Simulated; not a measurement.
C2H3Cl2Ga at 2 levels of theory: results, times and hardware

C2H3Cl2Ga (SMILES C[C]12[Cl+][Ga-2]1[Cl+]2) has 8 atoms, and is taken here as neutral and with spin multiplicity 1. A run at the r²SCAN-D4/def2-SVP level (111 basis functions) needed 2.5 s, on 2 threads of an Arm Neoverse V1.

Neighbour distances include: Ga–Cl 2.57 Å, Ga–C 2.21 Å, C–Cl 1.84 Å, C–C 1.51 Å. Single points, run with an electronic-structure code. Each one ran with 2 threads of an Arm Neoverse V1.

Method     Basis                     Energy (hartree)  HOMO–LUMO gap (eV)  Wall time  Notes
r²SCAN-D4  def2-SVP (111 functions)  −2922.54299       4.25                2.5 s      no search from other starts
HF         STO-3G (49 functions)     −2886.51085       –                   1.0 s

No cost ratio is given, since the runs differ in settings.

The r²SCAN-D4/def2-SVP run was launched with:
    dft run input.yaml --threads 2 --pin off --max-ram 5220MiB --events-out events.jsonl --progress --plain --runs-dir runs

Each time is the wall time of a single run on a shared host, where other jobs can slow it. The times of the program are those of a development build of December 2026. Unless noted, its times include a search for a lower state from other starts. Results belong to these settings; their convergence is not shown here.
